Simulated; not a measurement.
# Timings for GeSiH6SO: PBE, CCSD(T) and more

GeSiH6SO (SMILES [OH][GeH]([SiH3])[SH]) has 10 atoms, and is taken here as neutral and with spin multiplicity 1. A run at the CCSD(T)/def2-TZVPP level (247 basis functions) took 3.1 min, on 4 threads of an Arm Neoverse V1.

Neighbour distances include: Ge–S 2.23 Å, Ge–Si 2.38 Å, Ge–O 1.78 Å, Ge–H 1.54 Å. Single points, computed with an electronic-structure code. Hardware for each run: 4 threads of an Arm Neoverse V1.

| Method | Basis | Energy (hartree) | Correlation energy (hartree) | HOMO–LUMO gap (eV) | Dipole (D) | Wall time | Notes |
| --- | --- | --- | --- | --- | --- | --- | --- |
| PBE-D4 | def2-TZVPP (247 functions) | −2842.91226 | – | 5.07 | 0.33 | 2.8 s | also forces |
| r²SCAN-D4 | def2-TZVPP (247 functions) | −2843.53112 | – | 5.62 | 0.39 | 6.0 s | also forces |
| B3LYP-D4 | def2-TZVPP (247 functions) | −2843.73336 | – | 6.68 | 0.40 | 6.0 s | also forces |
| PBE0-D4 | def2-TZVPP (247 functions) | −2843.03029 | – | 7.16 | – | 3.6 s |  |
| ωB97X-V | def2-TZVPP (247 functions) | −2843.30794 | – | 11.52 | – | 9.5 s |  |
| B2PLYP | def2-TZVPP (247 functions) | −2842.95998 | – | – | – | 6.0 s | 20 frozen orbitals |
| MP2 | def2-QZVPP (466 functions) | −2841.48089 | −1.11425 | – | – | 25 s | 20 frozen orbitals |
| CCSD(T) | def2-TZVPP (247 functions) | −2841.18409 | −0.88341 | – | – | 3.1 min | 20 frozen orbitals |

On like hardware and at like settings, r²SCAN-D4/def2-TZVPP took about 2.1 times as long as PBE-D4/def2-TZVPP, and B3LYP-D4/def2-TZVPP about 2.1 times. No ratio to PBE-D4/def2-TZVPP is drawn for the other higher levels, since the runs differ in settings.

The CCSD(T)/def2-TZVPP run was launched with `dft run in.yaml --threads 4 --pin off --events-out ev --progress --plain --max-ram 10444MiB`.

Each time is the wall time of a single run on a shared host, where other jobs can slow it. The program was a development build of December 2026, and later builds may differ in speed. Unless noted, its times include a search for a lower state from other starts. The results hold for the settings shown, and need not be converged.
